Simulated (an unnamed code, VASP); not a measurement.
# What PBE and r²SCAN cost for As2S

The system is a crystal of composition As2S. A run at the r²SCAN level (6 atoms, 4×4×4 k mesh) took 94 s in VASP, with 1 MPI rank on an Intel Xeon 6975P-C (Granite Rapids).

Cell: 6 atoms, space group I4_1/amd, edges of 5.547 Å, angles of 101.6°, 101.6° and 126.8°, 20.38 Å³ per atom. Single points with forces and stress, run with VASP 6.6.1. Settings: no spin polarisation.
- LDA (plane waves to 500 eV with PAW (As, S); 6×6×6 mesh): 52 s with 1 MPI rank on an AMD EPYC (Zen 5); no gap, pressure −5.0 GPa
- PBE (plane waves to 500 eV with PAW (As, S); 6×6×6 mesh): 59 s with 1 MPI rank on an AMD EPYC (Zen 5); no gap, pressure −0.1 GPa
- r²SCAN (plane waves to 520 eV with PAW (As, S); 4×4×4 mesh): 94 s with 1 MPI rank on an Intel Xeon 6975P-C (Granite Rapids); no gap, pressure −2.2 GPa

No ratio to PBE is drawn for r²SCAN, since the runs differ in hardware and settings. The time of r²SCAN includes a first step with PBE, which took 16 s. A busy host probably lengthened the run of r²SCAN.

The starting cell is the same as above. Relaxation of cell and atoms, run with the unnamed code. Settings: plane waves to 500 eV with PAW; a 10×10×10 k mesh; no spin polarisation. r²SCAN result: relaxed volume 19.97 Å³/atom, no gap.

Each step of the r²SCAN (VASP) run was launched with `mpirun -np 1 vasp_std > vasp.out`.

Each time is the wall time of a single run on a host shared with other jobs, which makes it rough. The unnamed code was a development build of December 2026. Results belong to these settings; their convergence is not shown here.
